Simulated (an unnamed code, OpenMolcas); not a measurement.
The cost of calculations on C2H4FGa

C2H4FGa has 8 atoms, and is taken here with a charge of +1 and with spin multiplicity 2. A run at the CCSD(T)/cc-pVDZ level (89 basis functions) needed 3.9 min in the unnamed code, on 1 thread of an Arm Neoverse V1.

Neighbour distances include: Ga–F 1.76 Å, Ga–C 1.94 Å, C–C 1.33 Å, Ga–H 1.56 Å. Single points, computed with the unnamed code. Settings: cc-pVDZ (89 functions); unrestricted. Hardware for each run: 1 thread of an Arm Neoverse V1.

Method   Energy (hartree)  Correlation energy (hartree)  Wall time  Notes
PBE      −2102.42379       –                             33 s
revPBE   −2102.72669       –                             46 s
r²SCAN   −2102.81339       –                             77 s
HF       −2100.40019       –                             26 s
B3LYP    −2102.96203       –                             40 s
HSE06    −2102.45330       –                             51 s
PBE0     −2102.46179       –                             52 s
B2PLYP   −2102.33051       –                             49 s       12 frozen orbitals
MP2      −2100.88201       −0.48182                      21 s       12 frozen orbitals
RPA@PBE  −2101.17957       −0.89213                      68 s       12 frozen orbitals
CCSD(T)  −2100.93588       −0.53568                      3.9 min    12 frozen orbitals

No ratio to PBE is drawn for the higher levels, because of different settings or searches for a lower state. MP2 gives 90 % of the correlation energy of CCSD(T).

The geometry is the same as above. Single points, computed with OpenMolcas 26.06. Settings: cc-pVDZ (89 functions); unrestricted. Each one ran with 1 thread of an AMD EPYC 7R43 (Zen 3).

Method  Energy (hartree)
PBE     −2102.42378
r²SCAN  −2102.81331
HF      −2100.40019
B3LYP   −2102.96203

The CCSD(T) run was launched with:
    dft run job.yaml --threads 1 --pin off --max-ram 3480MiB --events-out events.jsonl --progress --plain --runs-dir runs

Times are wall-clock times, each measured once on a host shared with other jobs, which makes it rough. The unnamed code was a development build of December 2026, and later builds may differ in speed. Unless noted, its times include a search for a lower state from other starts. The results hold for the settings shown, and need not be converged.
